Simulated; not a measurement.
# CHBO2S: results and run times by method

CHBO2S has 6 atoms, and is taken here with a charge of +1 and with spin multiplicity 2. A run at the PBE-QIDH/cc-pVTZ-DK level (168 basis functions) needed 14 s, on 2 threads of an AMD EPYC 7B13 (Zen 3).

Neighbour distances: B–S 1.76 Å, C–O 1.12 Å, B–O 1.21 Å, S–H 1.35 Å. No bond of normal length joins CO and BHSO, which come within 3.08 Å. Single point, run with an electronic-structure code. Settings: 6-31G (51 functions); unrestricted; no search from other starts. ωB97X took 0.75 s on 2 threads of an AMD EPYC 7B13 (Zen 3). Result: energy −611.62928 hartree.

Another geometry was used too. Neighbour distances: B–S 1.71 Å, C–O 1.13 Å, B–O 1.20 Å, S–H 1.40 Å. No bond of normal length joins CO and BHSO, which come within 3.04 Å. The geometry need not be a minimum. Single point, run with an electronic-structure code. Settings: cc-pVTZ-DK (168 functions); unrestricted. PBE-QIDH (9 frozen orbitals) took 14 s on 2 threads of an AMD EPYC 7B13 (Zen 3). Result: energy −612.63989 hartree.

The PBE-QIDH/cc-pVTZ-DK run was launched with `dft run in.yaml --threads 2 --pin off --events-out ev --progress --plain --max-ram 4352MiB`.

Each time is the wall time of a single run on a shared host, where other jobs can slow it. The program was a development build of December 2026, and later builds may differ in speed. Unless noted, its times include a search for a lower state from other starts. The results hold for the settings shown, and need not be converged.
